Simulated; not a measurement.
# Timings for TlIn3Se4: PBE and r²SCAN

The system is a crystal of composition TlIn3Se4. A run at the r²SCAN level (8 atoms, 6×6×6 k mesh) needed 62 s, on 4 threads of an Intel Xeon at 2.5 GHz (Skylake/Cascade Lake).

Cell: 8 atoms, space group I422, edges of 6.633 Å, angles of 105.4°, 105.4° and 118.1°, 27.60 Å³ per atom. Single points with forces, stress and bands on a path, run with an electronic-structure code. Settings: a 6×6×6 k mesh; no spin polarisation. Each one ran with 4 threads of an Intel Xeon at 2.5 GHz (Skylake/Cascade Lake).

| Method | Basis | Gap (eV) | Pressure (GPa) | Largest force (eV/Å) | Wall time |
| --- | --- | --- | --- | --- | --- |
| PBE | PAW, 420 eV | 0.18 | 2.3 | 0.229 | 54 s |
| r²SCAN | PAW, 500 eV | 0.48 | 1.0 | 0.029 | 62 s |

No cost ratio is given, since the runs differ in settings.

Starting cell: 8 atoms, space group I422, edges of 6.611 Å, angles of 105.5°, 105.5° and 117.8°, 27.35 Å³ per atom. Relaxation of cell and atoms, run with an electronic-structure code. Settings: plane waves to 500 eV with PAW; a 4×4×4 k mesh; no spin polarisation. r²SCAN+rVV10 took 4.2 min on 4 threads of an Intel Xeon at 2.5 GHz (Skylake/Cascade Lake). Result: relaxed volume 27.60 Å³/atom, gap 0.44 eV.

The r²SCAN run was launched with `dft run input.yaml --threads 4 --pin off --max-ram 5529MiB --backend cpu --events-out ev --progress --plain --runs-dir out`.

Times are wall-clock times, each measured once on a host shared with other jobs, which makes it rough. The program was a development build of December 2026, and later builds may differ in speed. Gaps are read on the k mesh, which can miss the band edges. Results belong to these settings; their convergence is not shown here.
